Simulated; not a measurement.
# The cost of calculations on CH5CdNS

CH5CdNS has 9 atoms, and is taken here as neutral and with spin multiplicity 1. A run at the CCSD(T)/def2-SVP level (102 basis functions) took 16 s, on 2 threads of an Arm Neoverse V1.

Neighbour distances include: Cd–S 2.34 Å, Cd–N 2.00 Å, C–N 1.44 Å, S–H 1.35 Å. Single points, computed with an electronic-structure code. Settings: core potential. Each run used 2 threads of an Arm Neoverse V1.

| Method | Basis | Energy (hartree) | Correlation energy (hartree) | Wall time | Notes |
| --- | --- | --- | --- | --- | --- |
| MP2 | def2-TZVPP (230 functions) | −660.97277 | −1.29055 | 5.4 s | 7 frozen orbitals |
| CCSD(T) | def2-SVP (102 functions) | −660.26980 | −0.87322 | 16 s | 7 frozen orbitals |

No ratio is drawn from the two times, since the runs differ in settings.

Another geometry was used too. Neighbour distances include: Cd–S 2.42 Å, Cd–N 2.10 Å, C–N 1.46 Å, S–H 1.33 Å. Single point, computed with an electronic-structure code. Settings: def2-SVP (102 functions); no search from other starts; core potential. r²SCAN-D4 took 2.2 s on 2 threads of an Arm Neoverse V1. Result: energy −661.54238 hartree, HOMO–LUMO gap 2.03 eV.

The CCSD(T)/def2-SVP run was launched with `dft run input.yaml --threads 2 --pin off --max-ram 5220MiB --events-out events.jsonl --progress --plain --runs-dir runs`.

Each time is the wall time of a single run on a shared host, where other jobs can slow it. The program was a development build of December 2026, and later builds may differ in speed. Unless noted, its times include a search for a lower state from other starts. The results hold for the settings shown, and need not be converged.
